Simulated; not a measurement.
# What HF and CCSD(T) cost for GaAlPH

GaAlPH has 4 atoms, and is taken here with a charge of +1 and with spin multiplicity 2. A run at the CCSD(T)/cc-pVDZ level (68 basis functions) took 1.8 min, on 1 thread of an Arm Neoverse N1. Every run below took under five minutes.

Neighbour distances: Ga–Al 2.64 Å, Al–P 2.18 Å, Al–H 1.72 Å. Single points, computed with an electronic-structure code. Settings: cc-pVDZ (68 functions); unrestricted. Each one ran with 1 thread of an Arm Neoverse N1.

| Method | Energy (hartree) | Correlation energy (hartree) | Wall time | Notes |
| --- | --- | --- | --- | --- |
| HF | −2506.17466 | – | 30 s |  |
| CCSD(T) | −2506.38081 | −0.20615 | 1.8 min | 24 frozen orbitals |

No cost ratio is given, because of searches for a lower state. ⟨S²⟩ of the unrestricted determinant reaches 1.76, against 0.75 for a pure spin state.

The CCSD(T) run was launched with `dft run in.yaml --threads 1 --pin off --events-out ev --progress --plain --max-ram 2393MiB`.

Each time is the wall time of a single run on a host shared with other jobs, which makes it rough. The program was a development build of December 2026, and later builds may differ in speed. Unless noted, its times include a search for a lower state from other starts. Results belong to these settings; their convergence is not shown here.
